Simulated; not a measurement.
# How long does CCSD(T) take for C4H9BO2S?

C4H9BO2S (SMILES OB(O)C1CCSC1) has 17 atoms, and is taken here as neutral and with spin multiplicity 1. A run at the CCSD(T)/def2-SVP level (161 basis functions) took 64 s, on 4 threads of an Arm Neoverse V1. Every run below took under five minutes.

Neighbour distances include: C–S 1.83 Å, B–O 1.36 to 1.37 Å, C–C 1.52 to 1.53 Å, B–C 1.59 Å. Single points, run with an electronic-structure code. Each run used 4 threads of an Arm Neoverse V1.

| Method | Basis | Energy (hartree) | Correlation energy (hartree) | Wall time | Notes |
| --- | --- | --- | --- | --- | --- |
| MP2 | def2-TZVPP (385 functions) | −730.35105 | −1.42934 | 14 s | 12 frozen orbitals |
| CCSD(T) | def2-SVP (161 functions) | −729.64754 | −1.24719 | 64 s | 12 frozen orbitals |

No cost ratio is given, since the runs differ in settings.

Another geometry was used too. Neighbour distances include: C–S 1.83 Å, B–O 1.35 Å, C–C 1.52 to 1.53 Å, B–C 1.61 Å. Single point, computed with an electronic-structure code. Settings: def2-SVP (161 functions); no search from other starts. r²SCAN-D4 took 2.6 s on 4 threads of an Arm Neoverse V1. Result: energy −730.86686 hartree.

The CCSD(T)/def2-SVP run was launched with `dft run input.yaml --threads 4 --pin off --max-ram 7830MiB --events-out events.jsonl --progress --plain --runs-dir runs`.

Each time is the wall time of a single run on a host shared with other jobs, which makes it rough. The program was a development build of December 2026, and later builds may differ in speed. Unless noted, its times include a search for a lower state from other starts. Results belong to these settings; their convergence is not shown here.
